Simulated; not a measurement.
# The cost of calculations on C2H4BO

C2H4BO has 8 atoms, and is taken here with a charge of +1 and with spin multiplicity 1. A geometry optimisation at the PBE0-D4/def2-TZVP level (148 basis functions) needed 37 s, on 2 threads of an Intel Xeon 6975P-C (Granite Rapids). Every run below took under a minute.

Neighbour distances at the start include: C–O 1.23 Å, B–C 1.44 to 1.50 Å, O–H 1.00 Å, C–H 1.10 to 1.11 Å. Geometry optimisation, run with an electronic-structure code. Settings: def2-TZVP (148 functions). PBE0-D4 took 37 s on 2 threads of an Intel Xeon 6975P-C (Granite Rapids). Result: energy −178.18507 hartree.

Neighbour distances at the start include: C–O 1.21 Å, B–C 1.46 to 1.47 Å, O–H 0.97 Å, C–H 1.06 Å. Geometry optimisation, run with an electronic-structure code. Settings: def2-SVP (76 functions). PBE-D4 took 13 s on 2 threads of an Intel Xeon 6975P-C (Granite Rapids). Result: energy −177.92815 hartree.

The PBE0-D4/def2-TZVP run was launched with `dft run in.yaml --threads 2 --pin off --events-out ev --progress --plain --max-ram 4352MiB`.

Each time is the wall time of a single run on a host shared with other jobs, which makes it rough. The times of the program are those of a development build of December 2026. Unless noted, its times include a search for a lower state from other starts. Results belong to these settings; their convergence is not shown here.
